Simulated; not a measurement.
# The cost of calculations on C3H10O

C3H10O (SMILES CCC.O) has 14 atoms, and is taken here as neutral and with spin multiplicity 1. A geometry optimisation at the B3LYP-D4/def2-TZVPP level (264 basis functions) took 63 s, on 4 threads of an Arm Neoverse V2.

Neighbour distances at the start: C–C 1.53 Å, O–H 0.97 Å, C–H 1.11 Å. No bond of normal length joins C3H8 and H2O, which come within 2.33 Å. Geometry optimisations, computed with an electronic-structure code.

| Method | Basis | Energy (hartree) | Dipole (D) | Wall time | Hardware |
| --- | --- | --- | --- | --- | --- |
| LDA | def2-SVP (106 functions) | −193.69411 | 1.75 | 16 s | 4 threads, Intel Xeon at 2.7 GHz |
| r²SCAN-D4 | def2-TZVPP (264 functions) | −195.53083 | 2.30 | 4.6 min | 4 threads, Arm Neoverse V2 |
| HF | 6-31G* (80 functions) | −194.27600 | 2.16 | 16 s | 4 threads, Intel Xeon at 2.7 GHz |
| B3LYP-D4 | def2-TZVPP (264 functions) | −195.67268 | 1.82 | 63 s | 4 threads, Arm Neoverse V2 |
| PBE0-D4 | def2-TZVPP (264 functions) | −195.41876 | 1.83 | 68 s | 4 threads, Intel Xeon Platinum 8375C (Ice Lake) |

No ratio to LDA/def2-SVP is drawn for r²SCAN-D4/def2-TZVPP, B3LYP-D4/def2-TZVPP or PBE0-D4/def2-TZVPP, since the runs differ in hardware and settings.

The B3LYP-D4/def2-TZVPP run was launched with `dft run input.yaml --threads 4 --pin off --max-ram 10240MiB --backend cpu --events-out ev --progress --plain --runs-dir out`.

Times are wall-clock times, each measured once on a shared host, where other jobs can slow it. The program was a development build of December 2026, and later builds may differ in speed. Unless noted, its times include a search for a lower state from other starts. Results belong to these settings; their convergence is not shown here.
